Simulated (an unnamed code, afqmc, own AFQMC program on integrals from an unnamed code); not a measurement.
AlBH2: results and run times by method

AlBH2 has 4 atoms, and is taken here as neutral and with spin multiplicity 3, which need not be its ground state. A run at the CCSD(T)/def2-QZVPP level (187 basis functions) needed 30 s in the unnamed code, on 4 threads of an Arm Neoverse V2.

Neighbour distances: Al–B 2.06 Å, B–H 1.20 Å. The geometry need not be a minimum. Single points, computed with the unnamed code.

Method         Basis                       Energy (hartree)  Correlation energy (hartree)  Wall time  Hardware                                           Notes
PBE            6-31G (26 functions)        −268.16474        –                             1.4 s      1 thread, Intel Xeon at 2.8 GHz                    unrestricted
r²SCAN         6-31G (26 functions)        −268.29957        –                             1.6 s      1 thread, Intel Xeon at 2.8 GHz                    unrestricted
HF             6-31G (26 functions)        −267.64146        –                             0.42 s     1 thread, Intel Xeon at 2.8 GHz                    unrestricted
B3LYP          6-31G (26 functions)        −268.37288        –                             0.96 s     1 thread, Intel Xeon at 2.8 GHz                    unrestricted
PBE0           6-31G (26 functions)        −268.19391        –                             1.1 s      1 thread, Intel Xeon at 2.8 GHz                    unrestricted
ωB97M-V        6-31G (26 functions)        −268.30320        –                             4.2 s      1 thread, Intel Xeon at 2.8 GHz                    unrestricted
B2PLYP         6-31G (26 functions)        −268.17054        –                             0.99 s     1 thread, Intel Xeon at 2.8 GHz                    6 frozen orbitals; unrestricted
MP2            6-31++G** (54 functions)    −267.78514        −0.12357                      1.5 s      1 thread, Intel Xeon at 2.8 GHz                    6 frozen orbitals; unrestricted; also forces
RPA@PBE        6-31G (26 functions)        −267.80404        −0.17469                      2.4 s      1 thread, Intel Xeon at 2.8 GHz                    6 frozen orbitals; unrestricted
MRCISD+Q(4,4)  6-31G (26 functions)        −267.74481        –                             1.4 s      1 thread, Arm Neoverse V1                          frozen core; restricted open-shell
CCSD(T)        6-31G (26 functions)        −267.74537        −0.10391                      1.4 s      1 thread, Intel Xeon at 2.8 GHz                    6 frozen orbitals; unrestricted
CCSD(T)        def2-QZVPP (187 functions)  −267.88644        −0.19193                      30 s       4 threads, Arm Neoverse V2                         6 frozen orbitals; unrestricted
CCSDT(Q)       6-31G (26 functions)        −267.74640        −0.10494                      4.3 s      1 thread, Intel Xeon at 2.8 GHz                    6 frozen orbitals; unrestricted
CCSDTQ         6-31G (26 functions)        −267.74643        −0.10497                      13 s       1 × NVIDIA H100 + 1 thread, AMD EPYC 7R13 (Zen 3)  6 frozen orbitals; unrestricted
full CI        6-31G (26 functions)        −267.74643        –                             52 s       1 thread, Intel Xeon at 2.8 GHz                    6 frozen orbitals; restricted open-shell

No ratio to PBE/6-31G is drawn for the higher levels, because of different hardware or settings or searches for a lower state. CCSDTQ/6-31G lies 1.06 millihartree below CCSD(T)/6-31G.

The geometry is the same as above. Single points, run with afqmc (an in-house AFQMC program). Settings: unrestricted; 8 correlated electrons; integrals made beforehand.

Method    Basis                       Energy (hartree)  Hardware                                            Notes
AFQMC/HF  cc-pVDZ (42 functions)      −267.83234        1 thread, Arm Neoverse V2                           phaseless, with the HF trial state; statistical error 1.33 millihartree
AFQMC/HF  aug-cc-pVDZ (68 functions)  −267.83935        1 × NVIDIA H100 + 2 threads, AMD EPYC 7R13 (Zen 3)  phaseless, with the HF trial state; statistical error 0.68 millihartree

The CCSD(T)/def2-QZVPP run was launched with:
    dft run in.yaml --threads 4 --pin off --events-out ev --progress --plain --max-ram 9574MiB

Each time is the wall time of a single run on a host shared with other jobs, which makes it rough. Other jobs may have used the GPU too. The times of the unnamed code are those of a development build of December 2026. Unless noted, its times include a search for a lower state from other starts. The results hold for the settings shown, and need not be converged.
